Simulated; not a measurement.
# How long does PBE0 take for Zn13H30Se13?

Zn13H30Se13 has 56 atoms, and is taken here with a charge of +1 and with spin multiplicity 2. A run at the PBE0-D4/def2-SVP level (969 basis functions) needed 74 s, on one NVIDIA H100 GPU and 11 threads of an AMD EPYC 7R13 (Zen 3). Every run below took under five minutes.

Neighbour distances: Zn–Se 2.42 to 2.81 Å, Zn–Zn 2.73 Å, Se–H 1.48 to 1.50 Å, Zn–H 1.55 to 1.75 Å. Single points, computed with an electronic-structure code. Settings: def2-SVP (969 functions); unrestricted; no search from other starts; density fitting. Each run used one NVIDIA H100 GPU and 11 threads of an AMD EPYC 7R13 (Zen 3).

| Method | Energy (hartree) | Wall time | Notes |
| --- | --- | --- | --- |
| PBE-D4 | −54355.26893 | 18 s | started from an earlier run |
| PBE0-D4 | −54356.64903 | 74 s |  |

No cost ratio is given, since the runs differ in settings.

The PBE0-D4 run was launched with `dft run in.yaml --threads 11 --pin off --events-out ev --progress --plain --max-ram 110592MiB --backend cuda --devices 0, --max-vram 75GiB`.

Times are wall-clock times, each measured once on a shared host, where other jobs can slow it. The times of the program are those of a development build of December 2026. The results hold for the settings shown, and need not be converged.
